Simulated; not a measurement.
# The cost of calculations on Hf4C

The system is a crystal of composition Hf4C. A run at the r²SCAN level (5 atoms, 12×12×4 k mesh) finished in 39 s, on 1 thread of an Intel Xeon Platinum 8488C (Sapphire Rapids). Every run below took under five minutes.

Cell: 5 atoms, space group P-3m1, edges of 3.248, 3.248 and 10.364 Å, angles of 90°, 90° and 120°, 18.93 Å³ per atom. Single points with forces and stress, run with an electronic-structure code. Settings: a 12×12×4 k mesh; no spin polarisation. Each run used 1 thread of an Intel Xeon Platinum 8488C (Sapphire Rapids).

| Method | Basis | Gap (eV) | Pressure (GPa) | Largest force (eV/Å) | Wall time | Notes |
| --- | --- | --- | --- | --- | --- | --- |
| PBE | PAW, 420 eV | none | 0.0 | 0.000 | 78 s | also bands on a path, DOS, Bader charges, populations and fields on a grid |
| r²SCAN | PAW, 500 eV | none | −1.1 | 0.087 | 39 s |  |

No cost ratio is given, since the runs differ in settings.

The r²SCAN run was launched with `dft run input.yaml --threads 1 --pin off --max-ram 2560MiB --backend cpu --events-out ev --progress --plain --runs-dir out`.

Each time is the wall time of a single run on a host shared with other jobs, which makes it rough. The program was a development build of December 2026, and later builds may differ in speed. The results hold for the settings shown, and need not be converged.
